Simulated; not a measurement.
AgSiH3F at 10 levels of theory: results, times and hardware

AgSiH3F has 6 atoms, and is taken here with a charge of +1 and with spin multiplicity 1. A run at the CCSD(T)/def2-TZVPPD level (195 basis functions) took 45 s, on 4 threads of an Intel Xeon Platinum 8259CL (Cascade Lake). Every run below took under five minutes.

Neighbour distances: Ag–F 2.27 Å, Si–F 1.67 Å, Si–H 1.47 Å. Single points, computed with an electronic-structure code. Settings: core potential. Hardware for each run: 4 threads of an Intel Xeon Platinum 8259CL (Cascade Lake).

Method     Basis                        Energy (hartree)  Correlation energy (hartree)  HOMO–LUMO gap (eV)  Wall time  Notes
PBE-D4     def2-TZVPPD (195 functions)  −537.71446        –                             –                   1.4 s
revPBE-D4  def2-TZVPPD (195 functions)  −537.92724        –                             –                   1.5 s
B97M-V     def2-TZVPPD (195 functions)  −537.83891        –                             –                   4.6 s
r²SCAN-D4  def2-TZVPPD (195 functions)  −537.93664        –                             –                   2.3 s
B3LYP-D4   def2-TZVPPD (195 functions)  −538.04730        –                             –                   2.0 s
HSE06-D4   def2-TZVPPD (195 functions)  −537.72711        –                             –                   2.4 s
PBE0-D4    def2-TZVPPD (195 functions)  −537.73907        –                             5.26                1.9 s
B2PLYP     def2-TZVPPD (195 functions)  −537.71004        –                             –                   3.7 s      6 frozen orbitals
MP2        def2-QZVPPD (329 functions)  −537.27293        −1.11725                      –                   8.0 s      6 frozen orbitals
CCSD(T)    def2-TZVPPD (195 functions)  −537.17094        −1.03051                      –                   45 s       6 frozen orbitals

At the same numerical settings on the same kind of machine, PBE0-D4/def2-TZVPPD took about 1.3 times as long as PBE-D4/def2-TZVPPD, B2PLYP/def2-TZVPPD about 2.6 times and CCSD(T)/def2-TZVPPD about 32 times. No ratio to PBE-D4/def2-TZVPPD is drawn for MP2/def2-QZVPPD, since the runs differ in settings.

Neighbour distances at the start: Ag–F 2.23 Å, Si–F 1.74 Å, Si–H 1.49 Å. Geometry optimisations, run with an electronic-structure code. Settings: core potential.

Method   Basis                      Energy (hartree)  Correlation energy (hartree)  Wall time  Hardware
PBE-D4   def2-SVPD (105 functions)  −537.45774        –                             83 s       1 thread, Intel Xeon at 2.5 GHz (Skylake/Cascade Lake)
PBE0-D4  def2-SVPD (105 functions)  −537.48317        –                             2.0 min    1 thread, Intel Xeon at 2.5 GHz (Skylake/Cascade Lake)
MP2      def2-TZVPD                 −536.95223        −0.81294                      2.4 min    1 thread, Arm Neoverse N1

No ratio to PBE-D4/def2-SVPD is drawn for PBE0-D4/def2-SVPD or MP2/def2-TZVPD, because of different hardware or settings or possibly different numbers of steps.

The CCSD(T)/def2-TZVPPD run was launched with:
    dft run in.yaml --threads 4 --pin off --events-out ev --progress --plain --max-ram 9574MiB

Each time is the wall time of a single run on a shared host, where other jobs can slow it. The times of the program are those of a development build of December 2026. Unless noted, its times include a search for a lower state from other starts. The results hold for the settings shown, and need not be converged.
